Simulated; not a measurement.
# LiSiOICl: results and run times by method

LiSiOICl (SMILES [Li][O][Si+](Cl)I) has 5 atoms, and is taken here with a charge of +1 and with spin multiplicity 1. A run at the CCSD(T)/def2-SVP level (85 basis functions) needed 6.6 s, on 1 thread of an Intel Xeon Platinum 8488C (Sapphire Rapids). Every run below took under a minute.

Neighbour distances: Si–I 2.35 Å, Si–Cl 2.00 Å, Si–O 1.55 Å, Li–O 1.73 Å. Single points, run with an electronic-structure code. Settings: core potential. Each run used 1 thread of an Intel Xeon Platinum 8488C (Sapphire Rapids).
- PBE0 (def2-TZVPD, 205 functions; also forces): 11 s; energy −1129.79331 hartree, HOMO–LUMO gap 6.17 eV
- MP2 (def2-TZVPP, 184 functions; 15 frozen orbitals): 6.0 s; energy −1128.48396 hartree, correlation energy −1.05115 hartree
- CCSD(T) (def2-SVP, 85 functions; 15 frozen orbitals): 6.6 s; energy −1127.60735 hartree, correlation energy −0.55608 hartree

No ratio to PBE0/def2-TZVPD is drawn for MP2/def2-TZVPP or CCSD(T)/def2-SVP, since the runs differ in settings.

Another geometry was used too. Neighbour distances: Si–I 2.41 Å, Si–Cl 1.94 Å, Si–O 1.54 Å, Li–O 1.71 Å. Single point, computed with an electronic-structure code. Settings: def2-SVP (85 functions); no search from other starts; core potential. r²SCAN-D4 took 2.3 s on 1 thread of an Intel Xeon Platinum 8488C (Sapphire Rapids). Result: energy −1129.79503 hartree.

The CCSD(T)/def2-SVP run was launched with `dft run input.yaml --threads 1 --pin off --max-ram 2610MiB --events-out events.jsonl --progress --plain --runs-dir runs`.

Times are wall-clock times, each measured once on a shared host, where other jobs can slow it. The times of the program are those of a development build of December 2026. Unless noted, its times include a search for a lower state from other starts. The results hold for the settings shown, and need not be converged.
